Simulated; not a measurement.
# Rb2Cl3: results and run times by method

Rb2Cl3 has 5 atoms, and is taken here with a charge of −1 and with spin multiplicity 1. A run at the CCSD(T)/def2-TZVPPD level (233 basis functions) took 7.6 min, on 4 threads of an Intel Xeon at 2.5 GHz, building on an earlier run. Every run below took under ten minutes.

Neighbour distances: Rb–Rb 4.28 Å, Rb–Cl 2.99 to 3.32 Å. Single points, run with an electronic-structure code. Settings: no search from other starts. Each one ran with 4 threads of an Intel Xeon at 2.5 GHz.

| Method | Basis | Energy (hartree) | Correlation energy (hartree) | HOMO–LUMO gap (eV) | Wall time | Notes |
| --- | --- | --- | --- | --- | --- | --- |
| PBE-D4 | def2-TZVPD (204 functions) | −1428.59741 | – | 2.11 | 22 s | core potential; started from an earlier run; also forces |
| r²SCAN-D4 | def2-TZVPD (204 functions) | −1429.10802 | – | 2.88 | 26 s | core potential; started from an earlier run |
| HF | STO-3G (71 functions) | −7179.32500 | – | 11.60 | 3.4 s |  |
| CAM-B3LYP-D4 | def2-TZVPD (204 functions) | −1429.17743 | – | 5.41 | 31 s | core potential; started from an earlier run |
| PBE0-D4 | def2-TZVPD (204 functions) | −1428.71050 | – | 3.76 | 27 s | core potential; started from an earlier run |
| r²SCANh-D4 | def2-TZVPD (204 functions) | −1429.09329 | – | 3.42 | 34 s | core potential; started from an earlier run |
| PBE-QIDH | def2-TZVPD (204 functions) | −1428.32832 | – | – | 42 s | 15 frozen orbitals; core potential; started from an earlier run |
| MP2 | def2-TZVPD (204 functions) | −1427.20473 | −0.73919 | – | 20 s | 15 frozen orbitals; core potential; started from an earlier run |
| CCSD(T) | def2-TZVPPD (233 functions) | −1427.36555 | −0.89962 | – | 7.6 min | 15 frozen orbitals; core potential; started from an earlier run |

No ratio to PBE-D4/def2-TZVPD is drawn for the higher levels, since the runs differ in settings.

The CCSD(T)/def2-TZVPPD run was launched with `dft run in.yaml --threads 4 --pin off --events-out ev --progress --plain --max-ram 4787MiB`.

Times are wall-clock times, each measured once on a host shared with other jobs, which makes it rough. The times of the program are those of a development build of December 2026. Results belong to these settings; their convergence is not shown here.
